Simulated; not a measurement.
Timings for CH5OSb: PBE, CCSD(T) and more

CH5OSb has 8 atoms, and is taken here as neutral and with spin multiplicity 1. A run at the CCSD(T)/def2-TZVPP level (182 basis functions) took 51 s, on 4 threads of an Arm Neoverse V1, building on an earlier run.

Neighbour distances: Sb–O 1.97 Å, C–O 1.40 Å, Sb–H 1.71 to 1.72 Å, C–H 1.09 to 1.10 Å. Single points, computed with an electronic-structure code. Settings: no search from other starts. Each run used 4 threads of an Arm Neoverse V1.

Method      Basis                       Energy (hartree)  Correlation energy (hartree)  HOMO–LUMO gap (eV)  Wall time  Notes
PBE-D4      def2-TZVP (142 functions)   −356.47342        –                             3.90                1.1 s      core potential; started from an earlier run
revPBE-D4   def2-TZVP (142 functions)   −356.63933        –                             3.96                1.0 s      core potential; started from an earlier run
B97M-V      def2-TZVP (142 functions)   −356.59132        –                             4.42                4.2 s      core potential; started from an earlier run
r²SCAN-D4   def2-TZVP (142 functions)   −356.64348        –                             4.44                2.1 s      core potential; started from an earlier run
HF          STO-3G (42 functions)       −6365.49498       –                             14.82               0.20 s
B3LYP-D4    def2-TZVP (142 functions)   −356.71105        –                             5.57                1.3 s      core potential; started from an earlier run
r²SCAN0-D4  def2-TZVP (142 functions)   −356.59496        –                             6.33                2.4 s      core potential; started from an earlier run
ωB97M-V     def2-TZVP (142 functions)   −356.51746        –                             9.89                4.3 s      core potential; started from an earlier run
B2PLYP      def2-TZVP (142 functions)   −356.30893        –                             –                   2.3 s      6 frozen orbitals; core potential; started from an earlier run
MP2         def2-TZVP (142 functions)   −355.67832        −0.75664                      –                   1.1 s      6 frozen orbitals; core potential; started from an earlier run
RPA@PBE     def2-TZVP (142 functions)   −356.03392        −1.15784                      –                   2.3 s      6 frozen orbitals; core potential; started from an earlier run
CCSD(T)     def2-TZVPP (182 functions)  −355.73928        −0.81607                      –                   51 s       6 frozen orbitals; core potential; started from an earlier run

No ratio to PBE-D4/def2-TZVP is drawn for the higher levels, because of different settings or a start from an earlier run.

The CCSD(T)/def2-TZVPP run was launched with:
    dft run in.yaml --threads 4 --pin off --events-out ev --progress --plain --max-ram 3916MiB

Each time is the wall time of a single run on a shared host, where other jobs can slow it. The times of the program are those of a development build of December 2026. The results hold for the settings shown, and need not be converged.
